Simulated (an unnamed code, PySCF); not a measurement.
How long does B2GP-PLYP take for C2H5S2?

C2H5S2 has 9 atoms, and is taken here with a charge of +1 and with spin multiplicity 1. A run at the B2GP-PLYP/def2-SVPD level (134 basis functions) took 13 s in the unnamed code, on 4 threads of an Arm Neoverse V2.

Neighbour distances: S–S 2.04 Å, C–S 1.70 to 1.80 Å, C–H 1.08 to 1.09 Å. Single point, run with PySCF 2.14.0. Settings: def2-SVP (89 functions), r²SCAN. Result: energy −874.85270 hartree, HOMO–LUMO gap 1.20 eV.

The geometry is the same as above. Single point with forces, computed with the unnamed code. Settings: def2-SVPD (134 functions); no search from other starts. B2GP-PLYP (12 frozen orbitals) took 13 s on 4 threads of an Arm Neoverse V2. Result: energy −874.48910 hartree.

The B2GP-PLYP/def2-SVPD run was launched with:
    dft run in.yaml --threads 4 --pin off --events-out ev --progress --plain --max-ram 10444MiB

Times are wall-clock times, each measured once on a host shared with other jobs, which makes it rough. The unnamed code was a development build of December 2026, and later builds may differ in speed. The results hold for the settings shown, and need not be converged.
